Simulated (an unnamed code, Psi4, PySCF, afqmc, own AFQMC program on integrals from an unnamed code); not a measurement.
What PBE cost for TiO2

TiO2 has 3 atoms, and is taken here with a charge of +1 and with spin multiplicity 2.

Neighbour distances: Ti–O 1.63 Å. Single points, computed with the unnamed code. Settings: unrestricted. Hardware for each run: 1 thread of an Arm Neoverse V2.

Method   Basis                        Energy (hartree)  Correlation energy (hartree)  Wall time  Notes
PBE      aug-cc-pVDZ (105 functions)  −999.29963        –                             36 s
revPBE   aug-cc-pVDZ (105 functions)  −999.53208        –                             35 s
r²SCAN   aug-cc-pVDZ (105 functions)  −999.55659        –                             36 s
HF       aug-cc-pVDZ (105 functions)  −997.86356        –                             41 s
B3LYP    6-31G* (66 functions)        −999.55141        –                             10 s
PBE0     aug-cc-pVDZ (105 functions)  −999.27409        –                             22 s
MP2      aug-cc-pVDZ (105 functions)  −998.50604        −0.64248                      65 s       7 frozen orbitals
CCSD(T)  aug-cc-pVDZ (105 functions)  −998.60895        −0.74539                      2.2 min    7 frozen orbitals

No ratio to PBE/aug-cc-pVDZ is drawn for the higher levels, because of different settings or searches for a lower state. ⟨S²⟩ of the unrestricted determinant reaches 1.34, against 0.75 for a pure spin state. MP2/aug-cc-pVDZ gives 86 % of the correlation energy of CCSD(T)/aug-cc-pVDZ. The T1 diagnostic reaches 0.082, so coupled cluster is less dependable here than usual.

The geometry is the same as above. Single points, computed with Psi4 1.11. Settings: aug-cc-pVDZ (105 functions); unrestricted.

Method      Energy (hartree)  Correlation energy (hartree)  Hardware                                               Notes
M06-L       −999.62189        –                             1 thread, Intel Xeon Platinum 8259CL (Cascade Lake)
PBE0        −999.27409        –                             1 thread, Intel Xeon Platinum 8259CL (Cascade Lake)
DSD-PBEP86  −998.92253        –                             1 thread, Intel Xeon Platinum 8488C (Sapphire Rapids)  7 frozen orbitals
MP2         −998.50604        −0.64248                      1 thread, Intel Xeon 6975P-C (Granite Rapids)          7 frozen orbitals
MP3         −998.49735        −0.63379                      1 thread, Intel Xeon Platinum 8488C (Sapphire Rapids)  7 frozen orbitals

⟨S²⟩ of the unrestricted determinant reaches 1.34, against 0.75 for a pure spin state.

Another geometry was used too. Neighbour distances: Ti–O 1.62 Å. The geometry need not be a minimum. Single point, computed with afqmc (an in-house AFQMC program). Settings: def2-TZVP (107 functions); unrestricted; 15 correlated electrons; integrals made beforehand; AFQMC/CISD (phaseless, with the CISD trial state; statistical error 0.42 millihartree) on one NVIDIA H100 GPU and 2 threads of an AMD EPYC 7R13 (Zen 3). Result: energy −998.49664 hartree.

Neighbour distances: Ti–O 1.63 Å. Single points, computed with PySCF 2.14.0. Settings: aug-cc-pVDZ (105 functions); unrestricted. Hardware for each run: 1 thread of an Arm Neoverse V2.

Method  Energy (hartree)  Notes
PBE     −999.29963
r²SCAN  −999.55660
PBE0    −999.27409
B2PLYP  −999.34567        7 frozen orbitals

⟨S²⟩ of the unrestricted determinant reaches 0.95, against 0.75 for a pure spin state.

The AFQMC/CISD/def2-TZVP run was launched with:
    afqmc ham --method phaseless --trial cisd --walkers 1000 --populations 20 --least-time 60 --time-step 0.005 --steps-per-block 50 --equilibration-blocks 40 --max-blocks 4000 --target-error 0.00023 --factor-cut 1e-05 --start spin_pure --seed 4212 --release-times 0.24,0.6,1.2,1.8,2.6 --release-step 0.04 --release-every 4 --taylor-order 6

Times are wall-clock times, each measured once on a shared host, where other jobs can slow it. The times of the unnamed code are those of a development build of December 2026. Unless noted, its times include a search for a lower state from other starts. Results belong to these settings; their convergence is not shown here.
